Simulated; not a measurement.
The cost of calculations on CH7BeGaS

CH7BeGaS (SMILES [BeH2-][S+](C)[GaH2]) has 11 atoms, and is taken here as neutral and with spin multiplicity 1. A run at the r²SCAN-D4/def2-SVP level (108 basis functions) finished in 1.2 s, on 2 threads of an Intel Xeon 6975P-C (Granite Rapids). Every run below took under ten seconds.

Neighbour distances include: Ga–S 2.24 Å, C–S 1.82 Å, Be–S 2.09 Å, Ga–H 1.55 to 1.56 Å. Single points, run with an electronic-structure code. Each one ran with 2 threads of an Intel Xeon 6975P-C (Granite Rapids).

Method     Basis                     Energy (hartree)  Wall time  Notes
r²SCAN-D4  def2-SVP (108 functions)  −2379.61354       1.2 s      no search from other starts
HF         STO-3G (44 functions)     −2349.99179       0.20 s

No ratio is drawn from the two times, since the runs differ in settings.

The r²SCAN-D4/def2-SVP run was launched with:
    dft run input.yaml --threads 2 --pin off --max-ram 4350MiB --events-out events.jsonl --progress --plain --runs-dir runs

Times are wall-clock times, each measured once on a host shared with other jobs, which makes it rough. The times of the program are those of a development build of December 2026. Unless noted, its times include a search for a lower state from other starts. The results hold for the settings shown, and need not be converged.
